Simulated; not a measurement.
# The cost of calculations on C4H7FOSe

C4H7FOSe (SMILES C[Se]C(C)(F)C=O) has 14 atoms, and is taken here as neutral and with spin multiplicity 1. A run at the CCSD(T)/def2-SVP level (151 basis functions) needed 42 s, on 4 threads of an Arm Neoverse V2. Every run below took under a minute.

Neighbour distances include: C–Se 1.96 to 2.01 Å, C–F 1.37 Å, C–O 1.22 Å, C–C 1.52 Å. Single points, computed with an electronic-structure code. Hardware for each run: 4 threads of an Arm Neoverse V2.
- MP2 (def2-TZVPP, 332 functions; 15 frozen orbitals): 8.4 s; energy −2731.23164 hartree, correlation energy −1.43272 hartree
- CCSD(T) (def2-SVP, 151 functions; 15 frozen orbitals): 42 s; energy −2730.35342 hartree, correlation energy −1.24442 hartree

No ratio is drawn from the two times, since the runs differ in settings.

Another geometry was used too. Neighbour distances include: C–Se 1.94 to 2.03 Å, C–F 1.36 Å, C–O 1.20 Å, C–C 1.49 to 1.51 Å. Single point, run with an electronic-structure code. Settings: def2-SVP (151 functions); no search from other starts. r²SCAN-D4 took 1.8 s on 4 threads of an Arm Neoverse V2. Result: energy −2732.51870 hartree.

The CCSD(T)/def2-SVP run was launched with `dft run input.yaml --threads 4 --pin off --max-ram 7830MiB --events-out events.jsonl --progress --plain --runs-dir runs`.

Each time is the wall time of a single run on a host shared with other jobs, which makes it rough. The program was a development build of December 2026, and later builds may differ in speed. Unless noted, its times include a search for a lower state from other starts. Results belong to these settings; their convergence is not shown here.
